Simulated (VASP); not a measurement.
# What PBE and r²SCAN0 cost for SmBi

The system is a crystal of composition SmBi. A run at the r²SCAN0 level (2 atoms, 4×4×4 k mesh) needed 38 min in VASP, with 4 MPI ranks on an Intel Xeon Platinum 8375C (Ice Lake).

Cell: 2 atoms, space group Fm-3m, edges of 4.499 Å, angles of 60°, 32.19 Å³ per atom. Single points with populations, run with VASP 6.6.1. Settings: spin-polarised.

| Method | Basis | k mesh | Gap (eV) | Pressure (GPa) | Net moment (μB) | Wall time | Hardware |
| --- | --- | --- | --- | --- | --- | --- | --- |
| PBE | PAW (Bi_d, Sm), 520 eV | 7×7×7 | none | 4.4 | 5.43 | 5.9 min | 1 MPI rank, AMD EPYC 7R43 (Zen 3) |
| r²SCAN | PAW (Bi_d, Sm), 800 eV | 7×7×7 | none | 4.6 | 5.38 | 70 min | 1 MPI rank, Intel Xeon Platinum 8559C (Emerald Rapids) |
| r²SCAN0 | PAW (Bi_d, Sm), 800 eV | 4×4×4 | none | 5.6 | 5.66 | 38 min | 4 MPI ranks, Intel Xeon Platinum 8375C (Ice Lake) |

No ratio to PBE is drawn for r²SCAN or r²SCAN0, since the runs differ in hardware and settings. The times of r²SCAN and r²SCAN0 include a first step with PBE, which took 4.2 min and 88 s.

Each step of the r²SCAN0 run was launched with `mpirun -np 4 vasp_std > vasp.out`.

Each time is the wall time of a single run on a shared host, where other jobs can slow it. Some runs may not have reached the lowest state. Results belong to these settings; their convergence is not shown here.
